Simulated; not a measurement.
# The cost of calculations on CuB18N18

The system is a supercell of composition CuB18N18 with a charge of +1 per cell. A run at the HSE06 level (37 atoms, 1×1×1 shifted k mesh) took 46 s, on one NVIDIA H100 GPU and 2 threads of an AMD EPYC 7R13 (Zen 3), building on an earlier run. Every run below took under a minute.

Cell: 37 atoms, edges of 7.465, 7.465 and 6.495 Å, angles of 90°, 90° and 120°, 8.47 Å³ per atom. Single points with forces, run with an electronic-structure code. Settings: a 1×1×1 shifted k mesh; no spin polarisation. Each one ran with one NVIDIA H100 GPU and 2 threads of an AMD EPYC 7R13 (Zen 3).

| Method | Basis | Gap (eV) | Largest force (eV/Å) | Wall time | Notes |
| --- | --- | --- | --- | --- | --- |
| PBE | PAW (an earlier set), 550 eV | 3.85 | 0.035 | 22 s |  |
| r²SCAN | PAW (an earlier set), 500 eV | 4.30 | 0.142 | 37 s |  |
| HSE06 | PAW (an earlier set), 420 eV | 5.42 | 0.204 | 46 s | started from an earlier run; also populations and analysis of states |

No ratio to PBE is drawn for r²SCAN or HSE06, since the runs differ in settings.

Times are wall-clock times, each measured once on a host shared with other jobs, which makes it rough. Other jobs may have used the GPU too. The program was a development build of December 2026, and later builds may differ in speed. Gaps lie between the cell's highest filled and lowest empty level on the k mesh. The 1×1×1 mesh is coarse, and a denser one would cost more. Results belong to these settings; their convergence is not shown here.
